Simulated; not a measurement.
# What HF and r²SCAN cost for Si2HOF

Si2HOF (SMILES O=[SiH][Si]F) has 5 atoms, and is taken here as neutral and with spin multiplicity 1. A run at the r²SCAN-D4/def2-SVP level (69 basis functions) finished in 1.4 s, on 1 thread of an Intel Xeon at 2.7 GHz. Every run below took under ten seconds.

Neighbour distances: Si–Si 2.28 Å, Si–F 1.65 Å, Si–O 1.52 Å, Si–H 1.48 Å. Single points, run with an electronic-structure code. Each run used 1 thread of an Intel Xeon at 2.7 GHz.

| Method | Basis | Energy (hartree) | HOMO–LUMO gap (eV) | Wall time | Notes |
| --- | --- | --- | --- | --- | --- |
| r²SCAN-D4 | def2-SVP (69 functions) | −754.17446 | 1.68 | 1.4 s | no search from other starts |
| HF | STO-3G (29 functions) | −743.54743 | – | 0.20 s |  |

No ratio is drawn from the two times, since the runs differ in settings.

The r²SCAN-D4/def2-SVP run was launched with `dft run input.yaml --threads 1 --pin off --max-ram 2610MiB --events-out events.jsonl --progress --plain --runs-dir runs`.

Times are wall-clock times, each measured once on a shared host, where other jobs can slow it. The times of the program are those of a development build of December 2026. Unless noted, its times include a search for a lower state from other starts. The results hold for the settings shown, and need not be converged.
